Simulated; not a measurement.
Ga32O47 at 3 levels of theory: results, times and hardware

The system is a supercell of composition Ga32O47 with a charge of +2 per cell. A run at the HSE06 level (79 atoms, 1×1×1 k mesh) finished in 9.2 s, on one NVIDIA H100 GPU and 4 threads of an AMD EPYC 7R13 (Zen 3).

Cell: 79 atoms, edges of 10.798 Å, angles of 55.9°, 10.19 Å³ per atom. Single points with forces, run with an electronic-structure code. Settings: no spin polarisation. Each one ran with one NVIDIA H100 GPU and 4 threads of an AMD EPYC 7R13 (Zen 3).

Method  Basis                         k mesh         Gap (eV)  Largest force (eV/Å)  Wall time
PBE     PAW (an earlier set), 420 eV  1×1×1 shifted  2.64      0.030                 4.5 s
r²SCAN  PAW (an earlier set), 500 eV  1×1×1          2.75      0.294                 4.1 s
HSE06   PAW (an earlier set), 420 eV  1×1×1          3.83      0.452                 9.2 s

No ratio to PBE is drawn for r²SCAN or HSE06, since the runs differ in settings.

Times are wall-clock times, each measured once on a shared host, where other jobs can slow it. Other jobs may have used the GPU too. The program was a development build of December 2026, and later builds may differ in speed. Gaps lie between the cell's highest filled and lowest empty level on the k mesh. The 1×1×1 mesh is coarse, and a denser one would cost more. The results hold for the settings shown, and need not be converged.
